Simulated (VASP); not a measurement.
# How long does r²SCAN take for Sb2Te3O2?

The system is a crystal of composition Sb2Te3O2. A run at the r²SCAN level (7 atoms, 8×8×4 k mesh) needed 3.0 min in VASP, with 4 MPI ranks on an AMD EPYC 9R45 (Zen 5).

Cell: 7 atoms, space group P-4m2, edges of 3.811, 3.811 and 11.390 Å, angles of 90°, 23.64 Å³ per atom. Single points with forces and stress, run with VASP 6.6.1. Settings: plane waves to 520 eV with PAW (O, Sb, Te).
- PBE+SOC (7×7×4 mesh; noncollinear spin; also bands on a path and populations): 4.4 min with 8 MPI ranks on an Intel Xeon Platinum 8488C (Sapphire Rapids); pressure 0.3 GPa, largest force 0.052 eV/Å
- r²SCAN (8×8×4 mesh; no spin polarisation): 3.0 min with 4 MPI ranks on an AMD EPYC 9R45 (Zen 5); no gap, pressure −1.8 GPa, largest force 0.322 eV/Å

No cost ratio is given, since the runs differ in hardware and settings.

The r²SCAN run was launched with `mpirun -np 4 vasp_std > vasp.out`.

Each time is the wall time of a single run on a host shared with other jobs, which makes it rough. Results belong to these settings; their convergence is not shown here.
